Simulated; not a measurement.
# The cost of calculations on MgNH3

MgNH3 has 5 atoms, and is taken here as neutral and with spin multiplicity 3, which need not be its ground state. A run at the CCSD(T)/def2-QZVPP level (210 basis functions) finished in 60 s, on 4 threads of an Intel Xeon Platinum 8488C (Sapphire Rapids).

Neighbour distances: Mg–N 1.89 Å, Mg–H 1.70 Å, N–H 1.01 Å. Single points, run with an electronic-structure code. Settings: unrestricted.

| Method | Basis | Energy (hartree) | Correlation energy (hartree) | Wall time | Hardware | Notes |
| --- | --- | --- | --- | --- | --- | --- |
| BLYP | def2-QZVPP (210 functions) | −256.51157 | – | 42 s | 1 thread, Intel Xeon Platinum 8488C (Sapphire Rapids) |  |
| PBE | def2-QZVPP (210 functions) | −256.32546 | – | 37 s | 1 thread, Intel Xeon Platinum 8488C (Sapphire Rapids) |  |
| B97M-V | def2-QZVPP (210 functions) | −256.47522 | – | 1.8 min | 1 thread, Intel Xeon Platinum 8488C (Sapphire Rapids) |  |
| r²SCAN | def2-QZVPP (210 functions) | −256.45962 | – | 77 s | 1 thread, Intel Xeon Platinum 8488C (Sapphire Rapids) |  |
| HF | def2-QZVPP (210 functions) | −255.71944 | – | 37 s | 1 thread, Intel Xeon Platinum 8488C (Sapphire Rapids) |  |
| B3LYP | def2-QZVPP (210 functions) | −256.54685 | – | 20 s | 1 thread, Intel Xeon Platinum 8488C (Sapphire Rapids) |  |
| PBE0 | def2-QZVPP (210 functions) | −256.34431 | – | 15 s | 1 thread, Intel Xeon Platinum 8488C (Sapphire Rapids) |  |
| ωB97M-V | def2-QZVPP (210 functions) | −256.46683 | – | 45 s | 1 thread, Intel Xeon Platinum 8488C (Sapphire Rapids) |  |
| B2PLYP | def2-QZVPP (210 functions) | −256.35938 | – | 26 s | 1 thread, Intel Xeon Platinum 8488C (Sapphire Rapids) | 6 frozen orbitals |
| CCSD(T) | def2-TZVPP (105 functions) | −255.96114 | −0.25689 | 6.0 s | 1 × NVIDIA H100 + 2 threads, AMD EPYC 7R13 (Zen 3) | 6 frozen orbitals |
| CCSD(T) | def2-QZVPP (210 functions) | −255.99109 | −0.27164 | 60 s | 4 threads, Intel Xeon Platinum 8488C (Sapphire Rapids) | 6 frozen orbitals |

No ratio to PBE/def2-QZVPP is drawn for the higher levels, because of different hardware or settings or searches for a lower state.

The CCSD(T)/def2-QZVPP run was launched with `dft run in.yaml --threads 4 --pin off --events-out ev --progress --plain --max-ram 9574MiB`.

Each time is the wall time of a single run on a shared host, where other jobs can slow it. Other jobs may have used the GPU too. The times of the program are those of a development build of December 2026. Unless noted, its times include a search for a lower state from other starts. Results belong to these settings; their convergence is not shown here.
